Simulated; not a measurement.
NiS2 at 2 levels of theory: results, times and hardware

The system is a periodic cell of composition NiS2. A run at the r²SCAN level (12 atoms, 4×4×4 k mesh) took 98 s, on 1 thread of an Intel Xeon 6975P-C (Granite Rapids). Every run below took under five minutes.

Cell: 12 atoms, edges of 5.698, 5.677 and 5.688 Å, angles of 90°, 15.33 Å³ per atom. Single points with forces, stress and populations, run with an electronic-structure code. Settings: a 4×4×4 k mesh; spin-polarised.

Method  Basis        Gap (eV)  Pressure (GPa)  Largest force (eV/Å)  Net moment (μB)  Wall time  Hardware
PBE     PAW, 420 eV  none      −1.9            0.309                 0.00             3.6 min    4 threads, Intel Xeon Platinum 8488C (Sapphire Rapids)
r²SCAN  PAW, 500 eV  none      0.7             0.131                 7.69             98 s       1 thread, Intel Xeon 6975P-C (Granite Rapids)

No ratio is drawn from the two times, since the runs differ in hardware and settings.

Starting cell: 6 atoms, space group P2_1/c, edges of 3.761, 5.351 and 5.446 Å, angles of 90°, 120.6° and 90°, 15.73 Å³ per atom. Relaxation of cell and atoms, computed with an electronic-structure code. Settings: plane waves to 500 eV with PAW; a 10×6×6 k mesh; no spin polarisation. r²SCAN took 3.2 min on 2 threads of an Intel Xeon Platinum 8488C (Sapphire Rapids). Result: relaxed volume 17.38 Å³/atom, gap 0.37 eV.

The r²SCAN (single point) run was launched with:
    dft run input.yaml --threads 1 --pin off --max-ram 3072MiB --backend cpu --events-out ev --progress --plain --runs-dir out

Each time is the wall time of a single run on a shared host, where other jobs can slow it. The program was a development build of December 2026, and later builds may differ in speed. Gaps are read on the k mesh, which can miss the band edges. Some runs may not have reached the lowest state. The results hold for the settings shown, and need not be converged.
